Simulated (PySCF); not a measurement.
# Timings for Si4H4O3F4: ωB97X-D and B3LYP

Si4H4O3F4 (SMILES F[Si]1(F)O[SiH]([SiH3])O[Si](F)(F)O1) has 15 atoms, and is taken here as neutral and with spin multiplicity 1. An NMR calculation at the B3LYP/def2-SVP level (190 basis functions) took 56 s in PySCF, on 1 thread of an Arm Neoverse N1.

Neighbour distances: Si–Si 2.30 Å, Si–F 1.58 Å, Si–O 1.59 to 1.65 Å, Si–H 1.46 to 1.47 Å. NMR calculations, computed with PySCF 2.14.0 (with in-house routines). Settings: density fitting. Each run used 1 thread of an Arm Neoverse N1.
- B3LYP (def2-SVP, 190 functions): 56 s; mean H shielding 27.91 ppm, HOMO–LUMO gap 7.47 eV
- ωB97X-D (6-31G*, 178 functions; also field gradients): 87 s; mean H shielding 28.19 ppm, HOMO–LUMO gap 11.48 eV

No ratio is drawn from the two times, since the runs differ in settings.

Each time is the wall time of a single run on a shared host, where other jobs can slow it. Results belong to these settings; their convergence is not shown here.
